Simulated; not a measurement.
# BSiH3ClF at 11 levels of theory: results, times and hardware

BSiH3ClF (SMILES B[SiH](F)Cl) has 7 atoms, and is taken here as neutral and with spin multiplicity 1. A run at the CCSD(T)/def2-TZVPP level (188 basis functions) took 38 s, on 2 threads of an Arm Neoverse V2. Every run below took under a minute.

Neighbour distances include: Si–Cl 2.06 Å, Si–F 1.60 Å, B–Si 2.00 Å, Si–H 1.48 Å. Single points, computed with an electronic-structure code. Hardware for each run: 2 threads of an Arm Neoverse V2.

| Method | Basis | Energy (hartree) | Correlation energy (hartree) | HOMO–LUMO gap (eV) | Dipole (D) | Wall time | Notes |
| --- | --- | --- | --- | --- | --- | --- | --- |
| LDA | def2-TZVPP (188 functions) | −872.74489 | – | 3.10 | – | 0.95 s |  |
| BLYP-D4 | def2-TZVPP (188 functions) | −876.32161 | – | 3.41 | – | 1.8 s |  |
| B97M-V | def2-TZVPP (188 functions) | −876.12374 | – | 3.92 | – | 8.5 s |  |
| r²SCAN-D4 | def2-TZVPP (188 functions) | −876.22551 | – | 3.96 | 1.58 | 4.0 s | also forces |
| HSE06-D4 | def2-TZVPP (188 functions) | −875.91596 | – | 4.83 | – | 2.5 s |  |
| LC-ωPBE | def2-TZVPP (188 functions) | −876.04805 | – | 10.67 | – | 2.1 s |  |
| PBE0-D4 | def2-TZVPP (188 functions) | −875.93667 | – | 5.61 | – | 2.2 s |  |
| PBE-QIDH | def2-TZVPP (188 functions) | −875.75105 | – | – | – | 4.1 s | 12 frozen orbitals |
| MP2 | def2-QZVPP (344 functions) | −875.20864 | −0.71190 | – | – | 11 s | 12 frozen orbitals |
| RPA@PBE | def2-TZVPP (188 functions) | −875.50941 | −1.09218 | – | – | 3.4 s | 12 frozen orbitals |
| CCSD(T) | def2-TZVPP (188 functions) | −875.18727 | −0.71858 | – | – | 38 s | 12 frozen orbitals |

At the same numerical settings on the same kind of machine, PBE-QIDH/def2-TZVPP took about 2.3 times as long as BLYP-D4/def2-TZVPP, RPA@PBE/def2-TZVPP about 1.9 times and CCSD(T)/def2-TZVPP about 21 times. No ratio to BLYP-D4/def2-TZVPP is drawn for r²SCAN-D4/def2-TZVPP or MP2/def2-QZVPP, since the runs differ in settings.

The CCSD(T)/def2-TZVPP run was launched with `dft run in.yaml --threads 2 --pin off --events-out ev --progress --plain --max-ram 4352MiB`.

Each time is the wall time of a single run on a host shared with other jobs, which makes it rough. The times of the program are those of a development build of December 2026. Unless noted, its times include a search for a lower state from other starts. Results belong to these settings; their convergence is not shown here.
